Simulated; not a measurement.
# How long does r²SCAN take for SnSi2H2ClF?

SnSi2H2ClF has 7 atoms, and is taken here as neutral and with spin multiplicity 1. A run at the r²SCAN-D4/def2-SVP level (104 basis functions) needed 2.3 s, on 2 threads of an Intel Xeon Platinum 8259CL (Cascade Lake). Every run below took under ten seconds.

Neighbour distances include: Sn–Cl 2.67 Å, Sn–Si 2.59 to 2.63 Å, Si–Cl 2.33 Å, Si–F 1.63 Å. Single points, computed with an electronic-structure code. Each run used 2 threads of an Intel Xeon Platinum 8259CL (Cascade Lake).
- r²SCAN-D4 (def2-SVP, 104 functions; no search from other starts; core potential): 2.3 s; energy −1354.12757 hartree, HOMO–LUMO gap 1.41 eV
- HF (STO-3G, 61 functions): 1.4 s; energy −7088.29668 hartree

No cost ratio is given, since the runs differ in settings.

The r²SCAN-D4/def2-SVP run was launched with `dft run input.yaml --threads 2 --pin off --max-ram 4350MiB --events-out events.jsonl --progress --plain --runs-dir runs`.

Times are wall-clock times, each measured once on a shared host, where other jobs can slow it. The program was a development build of December 2026, and later builds may differ in speed. Unless noted, its times include a search for a lower state from other starts. Results belong to these settings; their convergence is not shown here.
